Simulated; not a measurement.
# How long does RPA@PBE take for Ti4Al2?

Ti4Al2 has 6 atoms, and is taken here as neutral and with spin multiplicity 1. A run at the RPA@PBE/def2-TZVP level (254 basis functions) finished in 71 s, on 4 threads of an Arm Neoverse V2, building on an earlier run. Every run below took under five minutes.

Neighbour distances: Ti–Ti 2.33 to 3.96 Å, Ti–Al 2.58 to 2.77 Å. Single points, run with an electronic-structure code. Settings: def2-TZVP (254 functions); no search from other starts; started from an earlier run. Hardware for each run: 4 threads of an Arm Neoverse V2.

| Method | Energy (hartree) | Correlation energy (hartree) | HOMO–LUMO gap (eV) | Wall time | Notes |
| --- | --- | --- | --- | --- | --- |
| PBE-D4 | −3881.50556 | – | 0.35 | 7.0 s |  |
| r²SCAN-D4 | −3882.40008 | – | 0.57 | 16 s |  |
| LC-ωPBE | −3881.44665 | – | 5.91 | 30 s |  |
| PBE0-D4 | −3881.48002 | – | 2.15 | 20 s |  |
| MP2 | −3878.71085 | −1.75405 | – | 2.2 min | 30 frozen orbitals |
| RPA@PBE | −3879.52880 | −2.89555 | – | 71 s | 30 frozen orbitals |

No ratio to PBE-D4 is drawn for the higher levels, because of a start from an earlier run.

The RPA@PBE run was launched with `dft run in.yaml --threads 4 --pin off --events-out ev --progress --plain --max-ram 4787MiB`.

Each time is the wall time of a single run on a host shared with other jobs, which makes it rough. The times of the program are those of a development build of December 2026. Results belong to these settings; their convergence is not shown here.
